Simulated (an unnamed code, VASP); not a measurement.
# In3Ga13As16 at 3 levels of theory: results, times and hardware

The system is a periodic cell of composition In3Ga13As16. A run at the HSE06 level (64 atoms, 1×1×1 k mesh) finished in 35 s in the unnamed code, on one NVIDIA GB200 GPU and 8 threads of an Arm Neoverse V2.

Cell: 64 atoms, space group P1, edges of 11.481 Å, angles of 90°, 23.65 Å³ per atom. Single points with forces, populations and analysis of states, run with the unnamed code. Settings: a 1×1×1 k mesh; no spin polarisation. Each one ran with one NVIDIA GB200 GPU and 8 threads of an Arm Neoverse V2.
- r²SCAN (plane waves to 500 eV with PAW): 4.5 s; gap 0.68 eV, largest force 0.086 eV/Å
- HSE06 (plane waves to 420 eV with PAW): 35 s; gap 1.13 eV, largest force 0.059 eV/Å

No cost ratio is given, since the runs differ in settings.

The cell is the same as above. Single points with forces and stress, computed with VASP 6.6.1. Settings: plane waves to 520 eV with PAW (As, Ga_d, In_d); no spin polarisation. Each one ran with one NVIDIA H100 GPU and 1 MPI rank on an AMD EPYC 7R13 (Zen 3).
- PBEsol (1×1×1 shifted mesh; symmetry off): gap 1.13 eV, pressure 0.0 GPa, largest force 0.045 eV/Å
- HSE06 (1×1×1 mesh; PRECFOCK = Fast; also fields on a grid): gap 1.13 eV, pressure 0.8 GPa, largest force 0.060 eV/Å

The HSE06 (unnamed code) run was launched with `dft run in.yaml --threads 8 --pin off --max-ram 118750MiB --runs-dir r --events-out ev --progress --plain --backend cuda --devices 0, --max-vram 170GiB`.

Times are wall-clock times, each measured once on a shared host, where other jobs can slow it. Other jobs may have used the GPU too. The times of the unnamed code are those of a development build of December 2026. Gaps are read on the k mesh, which can miss the band edges. The results hold for the settings shown, and need not be converged.
